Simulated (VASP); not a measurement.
# What PBE and r²SCAN cost for SiF

The system is a periodic cell of composition SiF. A run at the r²SCAN level (2 atoms, 1×1×1 k mesh) needed 73 min in VASP, with 1 MPI rank on an AMD EPYC (Zen 5).

Starting cell: 2 atoms, edges of 15.000, 15.500 and 16.000 Å, angles of 90°. Relaxations of the atoms, computed with VASP 6.6.1. Further output: populations. Settings: plane waves to 520 eV with PAW (F, Si); a 1×1×1 k mesh; spin-polarised; symmetry off. Hardware for each run: 1 MPI rank on an Intel Xeon.

| Method | Gap (eV) | Net moment (μB) | Wall time |
| --- | --- | --- | --- |
| PBE-D3(BJ) | 0.28 | 1.00 | 48 min |
| PBEsol | 0.20 | 1.00 | 33 min |

No cost ratio is given, because of possibly different numbers of steps.

Cell: 2 atoms, edges of 15.000, 15.500 and 16.000 Å, angles of 90°. Its atoms' positions may differ from those above. Single point with forces, stress and populations, computed with VASP 6.6.1. Settings: plane waves to 1110 eV with PAW (F_h, Si); a 1×1×1 k mesh; spin-polarised; symmetry off. r²SCAN took 73 min with 1 MPI rank on an AMD EPYC (Zen 5). Result: gap 0.77 eV, largest force 0.087 eV/Å, net moment 1.00 μB.

The time of r²SCAN includes a first step with PBE, which took 26 min.

Each step of the r²SCAN run was launched with `mpirun -np 1 vasp_gam > vasp.out`.

Times are wall-clock times, each measured once on a host shared with other jobs, which makes it rough. Gaps lie between the cell's highest filled and lowest empty level on the k mesh. Results belong to these settings; their convergence is not shown here.
